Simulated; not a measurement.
# What PBE and CCSD(T) cost for CH6OSiSn

CH6OSiSn (SMILES C1[O][SnH2][SiH2]1) has 10 atoms, and is taken here as neutral and with spin multiplicity 1. A run at the CCSD(T)/def2-TZVPP level (238 basis functions) needed 2.9 min, on 4 threads of an Arm Neoverse V1. Every run below took under five minutes.

Neighbour distances include: Sn–Si 2.55 Å, Sn–O 2.02 Å, Si–C 1.92 Å, C–O 1.42 Å. Single points, run with an electronic-structure code. Settings: core potential. Each one ran with 4 threads of an Arm Neoverse V1.

| Method | Basis | Energy (hartree) | Correlation energy (hartree) | HOMO–LUMO gap (eV) | Dipole (D) | Wall time | Notes |
| --- | --- | --- | --- | --- | --- | --- | --- |
| PBE-D4 | def2-TZVPP (238 functions) | −620.47215 | – | 3.93 | 1.73 | 2.7 s | also forces |
| r²SCAN-D4 | def2-TZVPP (238 functions) | −620.74873 | – | 4.48 | 1.85 | 5.5 s | also forces |
| PBE0-D4 | def2-TZVPP (238 functions) | −620.51460 | – | 6.19 | – | 3.3 s |  |
| ωB97M-V | def2-TZVPP (238 functions) | −620.63153 | – | 10.00 | 2.08 | 13 s | also forces |
| ωB97X-V | def2-TZVPP (238 functions) | −620.65506 | – | 10.42 | – | 8.5 s |  |
| B2PLYP | def2-TZVPP (238 functions) | −620.33304 | – | – | – | 6.0 s | 11 frozen orbitals |
| MP2 | def2-QZVPP (446 functions) | −619.65308 | −1.11238 | – | – | 20 s | 11 frozen orbitals |
| CCSD(T) | def2-TZVPP (238 functions) | −619.44685 | −0.92273 | – | – | 2.9 min | 11 frozen orbitals |

At the same numerical settings on the same kind of machine, r²SCAN-D4/def2-TZVPP took about 2.1 times as long as PBE-D4/def2-TZVPP, and ωB97M-V/def2-TZVPP about 4.7 times. No ratio to PBE-D4/def2-TZVPP is drawn for the other higher levels, since the runs differ in settings.

The CCSD(T)/def2-TZVPP run was launched with `dft run in.yaml --threads 4 --pin off --events-out ev --progress --plain --max-ram 10444MiB`.

Times are wall-clock times, each measured once on a host shared with other jobs, which makes it rough. The program was a development build of December 2026, and later builds may differ in speed. Unless noted, its times include a search for a lower state from other starts. The results hold for the settings shown, and need not be converged.
